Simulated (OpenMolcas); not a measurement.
# What PBE and B3LYP cost for C4H10O

C4H10O has 15 atoms, and is taken here with a charge of +1 and with spin multiplicity 2. A run at the B3LYP/6-31G* level (90 basis functions) took 82 s in OpenMolcas, on 1 thread of an Arm Neoverse V2. Every run below took under five minutes.

Neighbour distances: C–O 1.43 Å, C–C 1.52 Å, O–H 0.96 Å, C–H 1.09 Å. Single points, computed with OpenMolcas 26.06. Settings: 6-31G* (90 functions); unrestricted. Each one ran with 1 thread of an Arm Neoverse V2.

| Method | Energy (hartree) | Wall time |
| --- | --- | --- |
| PBE | −233.00107 | 96 s |
| revPBE | −233.23605 | 89 s |
| TPSS | −233.34906 | 2.7 min |
| r²SCAN | −233.16307 | 2.8 min |
| HF | −231.81634 | 7.8 s |
| B3LYP | −233.30663 | 82 s |
| BHLYP | −233.15531 | 86 s |
| PBE0 | −233.02676 | 86 s |

At the same numerical settings on the same kind of machine, r²SCAN took about 1.7 times as long as PBE, and PBE0 about 0.89 times. A ratio under one can come from fewer iterations or a quieter host.

The B3LYP run was launched with `pymolcas calc.input > calc.log`.

Times are wall-clock times, each measured once on a shared host, where other jobs can slow it. Results belong to these settings; their convergence is not shown here.
